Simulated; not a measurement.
# AlSiH4O4Cl3 at 10 levels of theory: results, times and hardware

AlSiH4O4Cl3 has 13 atoms, and is taken here as neutral and with spin multiplicity 1. A run at the CCSD(T)/def2-TZVPP level needed 29 s, on one NVIDIA H100 GPU and 2 threads of an AMD EPYC 7R13 (Zen 3).

Neighbour distances: Al–Cl 2.11 to 2.13 Å, Si–O 1.62 to 1.74 Å, Al–O 1.90 Å, O–H 0.96 to 0.97 Å. Single points, computed with an electronic-structure code. Settings: def2-TZVPP. Each one ran with one NVIDIA H100 GPU and 2 threads of an AMD EPYC 7R13 (Zen 3).

| Method | Energy (hartree) | Dipole (D) | Wall time | Notes |
| --- | --- | --- | --- | --- |
| LDA | −2207.71378 | 4.22 | 12 s | also forces |
| PBE-D4 | −2215.35705 | 4.28 | 10 s | also forces |
| B97M-V | −2215.94048 | 4.39 | 12 s | also forces |
| r²SCAN-D4 | −2216.24484 | 4.41 | 9.6 s | also forces |
| B3LYP-D4 | −2216.62481 | 4.34 | 12 s | also forces |
| PBE0-D4 | −2215.52148 | 4.38 | 10 s | also forces |
| ωB97M-V | −2216.34762 | 4.39 | 13 s | also forces |
| PBE-QIDH | −2215.06111 | – | 11 s |  |
| MP2 | −2213.55321 | – | 13 s |  |
| CCSD(T) | −2213.67750 | – | 29 s |  |

No ratio to PBE-D4 is drawn for the higher levels, because of different settings or a GPU on a shared host.

Times are wall-clock times, each measured once on a shared host, where other jobs can slow it. Other jobs may have used the GPU too. The times of the program are those of a development build of December 2026. Unless noted, its times include a search for a lower state from other starts. Results belong to these settings; their convergence is not shown here.
